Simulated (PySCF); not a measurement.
# The cost of calculations on C4H4FNSe

C4H4FNSe (SMILES C[Se]C(F)=CC#N) has 11 atoms, and is taken here as neutral and with spin multiplicity 1. A TDDFT calculation at the PBE0/def2-SVPD level (196 basis functions) needed 32 s in PySCF, on 1 thread of an Arm Neoverse V1. Every run below took under a minute.

Neighbour distances include: C–Se 1.89 to 1.95 Å, C–F 1.33 Å, C–N 1.15 Å, C–C 1.34 to 1.40 Å. TDDFT calculations with polarisability, computed with PySCF 2.14.0 (with in-house routines). Settings: density fitting. Each one ran with 1 thread of an Arm Neoverse V1.

| Method | Basis | Lowest singlet excitation (eV) | HOMO–LUMO gap (eV) | Wall time | Notes |
| --- | --- | --- | --- | --- | --- |
| LDA | cc-pVDZ (131 functions) | 4.38 | 3.64 | 15 s | 1 singlet; Tamm–Dancoff |
| PBE0 | def2-SVPD (196 functions) | 4.60 | 5.45 | 32 s | 6 singlets and 2 triplets; also fields on a grid |

No ratio is drawn from the two times, since the runs differ in settings.

Times are wall-clock times, each measured once on a host shared with other jobs, which makes it rough. The results hold for the settings shown, and need not be converged.
